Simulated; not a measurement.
# CHBCu: results and run times by method

CHBCu (SMILES [CH+]=[B][Cu]) has 4 atoms, and is taken here with a charge of +1 and with spin multiplicity 3, which need not be its ground state. A run at the CCSD(T)/def2-TZVPP level (140 basis functions) took 34 s, on 2 threads of an Intel Xeon 6975P-C (Granite Rapids). Every run below took under a minute.

Neighbour distances: Cu–B 1.89 Å, B–C 1.44 Å, C–H 1.08 Å. Single points, computed with an electronic-structure code. Settings: unrestricted. Each one ran with 2 threads of an Intel Xeon 6975P-C (Granite Rapids).
- PBE0 (def2-TZVPD, 131 functions; also forces): 2.7 s; energy −1703.34019 hartree
- CCSD(T) (def2-TZVPP, 140 functions; 7 frozen orbitals): 34 s; energy −1702.69480 hartree, correlation energy −0.96208 hartree

No cost ratio is given, since the runs differ in settings.

The CCSD(T)/def2-TZVPP run was launched with `dft run input.yaml --threads 2 --pin off --max-ram 4350MiB --events-out events.jsonl --progress --plain --runs-dir runs`.

Times are wall-clock times, each measured once on a shared host, where other jobs can slow it. The times of the program are those of a development build of December 2026. Unless noted, its times include a search for a lower state from other starts. Results belong to these settings; their convergence is not shown here.
